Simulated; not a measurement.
# What ωB97X-V and PBE0 cost for Si2H3OClF2

Si2H3OClF2 has 9 atoms, and is taken here with a charge of +1 and with spin multiplicity 2. A run at the PBE0/def2-SVPD level (168 basis functions) finished in 23 s, on 2 threads of an Intel Xeon Platinum 8259CL (Cascade Lake). Every run below took under five minutes.

Neighbour distances: Si–Cl 2.06 Å, Si–F 1.61 Å, Si–O 1.63 to 1.66 Å, Si–H 1.47 to 1.48 Å. Single point, run with an electronic-structure code. Settings: def2-SVPD (168 functions); unrestricted. PBE0 took 23 s on 2 threads of an Intel Xeon Platinum 8259CL (Cascade Lake). Result: energy −1314.56469 hartree.

Another geometry was used too. Neighbour distances: Si–Cl 2.05 Å, Si–F 1.58 Å, Si–O 1.61 to 1.63 Å, Si–H 1.46 to 1.48 Å. Single point, run with an electronic-structure code. Settings: pcseg-2 (234 functions); restricted open-shell. ωB97X-V took 2.3 min on 4 threads of an Intel Xeon Platinum 8175M (Skylake). Result: energy −1315.67589 hartree.

The PBE0/def2-SVPD run was launched with `dft run input.yaml --threads 2 --pin off --max-ram 4350MiB --events-out events.jsonl --progress --plain --runs-dir runs`.

Times are wall-clock times, each measured once on a host shared with other jobs, which makes it rough. The times of the program are those of a development build of December 2026. Unless noted, its times include a search for a lower state from other starts. Results belong to these settings; their convergence is not shown here.
